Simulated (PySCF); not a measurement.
# Timings for C3H7OP: PBE0 and B3LYP

C3H7OP (SMILES CPC(C)=O) has 12 atoms, and is taken here as neutral and with spin multiplicity 1. An NMR calculation at the B3LYP/pcSseg-2 level (285 basis functions) took 68 s in PySCF, on 1 thread of an Arm Neoverse N1. Every run below took under five minutes.

Neighbour distances include: C–P 1.86 to 1.88 Å, C–O 1.20 Å, C–C 1.51 Å, P–H 1.42 Å. NMR calculations, run with PySCF 2.14.0 (with in-house routines). Settings: density fitting. Each run used 1 thread of an Arm Neoverse N1.
- B3LYP (pcSseg-2, 285 functions): 68 s; mean C shielding 86.8 ppm, mean H shielding 29.22 ppm, HOMO–LUMO gap 5.37 eV
- PBE0 (pcSseg-1, 127 functions; continuum solvent, water; also field gradients): 20 s; mean C shielding 92.9 ppm, mean H shielding 28.94 ppm, HOMO–LUMO gap 5.98 eV

No ratio is drawn from the two times, since the runs differ in settings.

Times are wall-clock times, each measured once on a shared host, where other jobs can slow it. The results hold for the settings shown, and need not be converged.
